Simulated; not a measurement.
Timings for CHFOS: PBE, CCSD(T) and more

CHFOS (SMILES F.O=C=S) has 5 atoms, and is taken here as neutral and with spin multiplicity 1. A run at the CCSD(T)/def2-TZVPPD level (185 basis functions) took 40 s, on 2 threads of an Arm Neoverse V2. Every run below took under a minute.

Neighbour distances: C–S 1.55 Å, C–O 1.16 Å, F–H 0.92 Å. No bond of normal length joins HF and COS, which come within 1.92 Å. Single points, run with an electronic-structure code. Each one ran with 2 threads of an Arm Neoverse V2.

Method     Basis                        Energy (hartree)  Correlation energy (hartree)  HOMO–LUMO gap (eV)  Wall time  Notes
BLYP-D4    def2-TZVPPD (185 functions)  −612.09033        –                             –                   1.6 s
PBE-D4     def2-TZVPPD (185 functions)  −611.72196        –                             –                   1.4 s
B97M-V     def2-TZVPPD (185 functions)  −611.94016        –                             –                   5.0 s
r²SCAN-D4  def2-TZVPPD (185 functions)  −611.97603        –                             –                   2.7 s
HF         STO-3G (25 functions)        −602.97797        –                             –                   0.10 s
HSE06-D4   def2-TZVPPD (185 functions)  −611.72459        –                             –                   2.2 s
PBE0-D4    def2-TZVPPD (185 functions)  −611.74093        –                             7.70                1.9 s
ωB97M-V    def2-TZVPPD (185 functions)  −612.02170        –                             –                   6.5 s
B2PLYP     def2-TZVPPD (185 functions)  −611.84972        –                             –                   4.0 s      8 frozen orbitals
MP2        def2-QZVPPD (307 functions)  −611.31448        −0.88557                      –                   8.0 s      8 frozen orbitals
CCSD(T)    def2-TZVPPD (185 functions)  −611.27461        −0.86492                      –                   40 s       8 frozen orbitals

At the same numerical settings on the same kind of machine, ωB97M-V/def2-TZVPPD took about 4.7 times as long as PBE-D4/def2-TZVPPD, B2PLYP/def2-TZVPPD about 2.8 times and CCSD(T)/def2-TZVPPD about 29 times. No ratio to PBE-D4/def2-TZVPPD is drawn for MP2/def2-QZVPPD, since the runs differ in settings.

The CCSD(T)/def2-TZVPPD run was launched with:
    dft run in.yaml --threads 2 --pin off --events-out ev --progress --plain --max-ram 5222MiB

Each time is the wall time of a single run on a shared host, where other jobs can slow it. The program was a development build of December 2026, and later builds may differ in speed. Unless noted, its times include a search for a lower state from other starts. The results hold for the settings shown, and need not be converged.
